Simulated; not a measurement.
# How long does PBE0-DH take for C3H5CuN2O?

C3H5CuN2O has 12 atoms, and is taken here as neutral and with spin multiplicity 3, which need not be its ground state. A run at the PBE0-DH/def2-mTZVPP level (187 basis functions) finished in 30 s, on 4 threads of an Intel Xeon Platinum 8223CL. Every run below took under a minute.

Neighbour distances include: Cu–O 1.77 Å, Cu–C 1.84 Å, C–N 1.37 to 1.38 Å, C–C 1.36 Å. Single points, run with an electronic-structure code. Settings: unrestricted. Hardware for each run: 4 threads of an Intel Xeon Platinum 8223CL.

| Method | Basis | Energy (hartree) | Wall time | Notes |
| --- | --- | --- | --- | --- |
| PBE-D4 | def2-TZVP (261 functions) | −1942.01933 | 6.0 s | no search from other starts; started from an earlier run |
| r²SCAN-D4 | def2-TZVP (261 functions) | −1942.42706 | 11 s | no search from other starts; started from an earlier run |
| PBE0-D4 | def2-TZVP (261 functions) | −1942.00357 | 39 s | no search from other starts |
| PBE0-DH | def2-mTZVPP (187 functions) | −1941.86619 | 30 s | 11 frozen orbitals; density fitting |

No ratio to PBE-D4/def2-TZVP is drawn for r²SCAN-D4/def2-TZVP, PBE0-D4/def2-TZVP or PBE0-DH/def2-mTZVPP, because of different settings or a start from an earlier run.

The PBE0-DH/def2-mTZVPP run was launched with `dft run in.yaml --threads 4 --pin off --events-out ev --progress --plain --max-ram 8704MiB`.

Each time is the wall time of a single run on a host shared with other jobs, which makes it rough. The program was a development build of December 2026, and later builds may differ in speed. Unless noted, its times include a search for a lower state from other starts. Results belong to these settings; their convergence is not shown here.
